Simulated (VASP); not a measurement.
# MoGa2 at 2 levels of theory: results, times and hardware

The system is a crystal of composition MoGa2. A run at the HSE06 level (3 atoms, 4×4×4 k mesh) took 30 min in VASP, with 1 MPI rank on an AMD EPYC (Zen 5).

Cell: 3 atoms, space group I4/mmm, edges of 3.357, 3.357 and 4.729 Å, angles of 69.2°, 69.2° and 90°, 15.37 Å³ per atom. Single points with forces and stress, computed with VASP 6.6.1. Settings: no spin polarisation.

| Method | Basis | k mesh | Gap (eV) | Pressure (GPa) | Largest force (eV/Å) | Wall time | Hardware | Notes |
| --- | --- | --- | --- | --- | --- | --- | --- | --- |
| PBE | PAW (Ga_d, Mo_sv), 500 eV | 11×11×11 | none | 3.2 | 0.266 | 62 s | 1 MPI rank, Intel Xeon |  |
| HSE06 | PAW (Ga_d, Mo_sv), 400 eV | 4×4×4 | none | −1.9 | 0.435 | 30 min | 1 MPI rank, AMD EPYC (Zen 5) | also fields on a grid |

No ratio is drawn from the two times, since the runs differ in hardware and settings. The time of HSE06 includes a first step with PBE, which took 8.8 s.

Each step of the HSE06 run was launched with `mpirun -np 1 vasp_std > vasp.out`.

Each time is the wall time of a single run on a host shared with other jobs, which makes it rough. The 4×4×4 mesh is coarse, and a denser one would cost more. Results belong to these settings; their convergence is not shown here.
